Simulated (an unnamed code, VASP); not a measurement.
# How long does r²SCAN take for La2Fe2As2O2?

The system is a slab of composition La2Fe2As2O2. A run at the r²SCAN level (8 atoms, 4×2×1 shifted k mesh) took 33 min in VASP, with 1 MPI rank on an AMD EPYC (Zen 5).

Starting cell: 8 atoms, edges of 3.987, 4.026 and 18.956 Å, angles of 90°, 90° and 90.9°. Relaxation of the atoms, computed with the unnamed code. Further output: DOS, populations and fields on a grid. Settings: plane waves to 420 eV with PAW; a 5×5×1 shifted k mesh; spin-polarised; started from an earlier run; PBE. Result: no gap.

Another structure of this composition: 8 atoms, edges of 4.226, 9.583 and 12.384 Å, angles of 90°, 90° and 89.5°. Single point with forces, stress, populations and fields on a grid, run with VASP 6.6.1. Settings: plane waves to 580 eV with PAW (As, Fe, La, O); a 4×2×1 shifted k mesh; spin-polarised. r²SCAN took 33 min with 1 MPI rank on an AMD EPYC (Zen 5). Result: no gap, largest force 2.873 eV/Å, net moment 6.00 μB.

The forces show that the atoms are well away from equilibrium. The time of r²SCAN includes a first step with PBE, which took 11 min.

Each step of the r²SCAN run was launched with `mpirun -np 1 vasp_std > vasp.out`.

Times are wall-clock times, each measured once on a host shared with other jobs, which makes it rough. The unnamed code was a development build of December 2026. The 4×2×1 mesh is coarse, and a denser one would cost more. Some runs may not have reached the lowest state. Results belong to these settings; their convergence is not shown here.
